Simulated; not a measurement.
# How long does CCSD(T) take for CH4BLiSi?

CH4BLiSi has 8 atoms, and is taken here as neutral and with spin multiplicity 1. A run at the CCSD(T)/def2-TZVP level (137 basis functions) needed 21 s, on 1 thread of an Arm Neoverse V1.

Neighbour distances include: Si–C 1.94 Å, B–Si 2.36 Å, Li–Si 2.44 Å, B–C 1.54 Å. Single points, computed with an electronic-structure code. Each run used 1 thread of an Arm Neoverse V1.
- r²SCAN-D4 (def2-SVP, 75 functions; no search from other starts): 2.8 s; energy −362.09068 hartree
- HF (STO-3G, 28 functions): 0.18 s; energy −356.98372 hartree

No ratio is drawn from the two times, since the runs differ in settings.

Another geometry was used too. Neighbour distances include: Si–C 1.96 Å, B–Si 2.16 Å, Li–Si 2.68 Å, B–C 1.54 Å. Single point, computed with an electronic-structure code. Settings: def2-TZVP (137 functions). CCSD(T) (7 frozen orbitals) took 21 s on 1 thread of an Arm Neoverse V1. Result: energy −361.71892 hartree, correlation energy −0.49315 hartree.

The CCSD(T)/def2-TZVP run was launched with `dft run input.yaml --threads 1 --pin off --max-ram 2610MiB --events-out events.jsonl --progress --plain --runs-dir runs`.

Each time is the wall time of a single run on a host shared with other jobs, which makes it rough. The times of the program are those of a development build of December 2026. Unless noted, its times include a search for a lower state from other starts. Results belong to these settings; their convergence is not shown here.
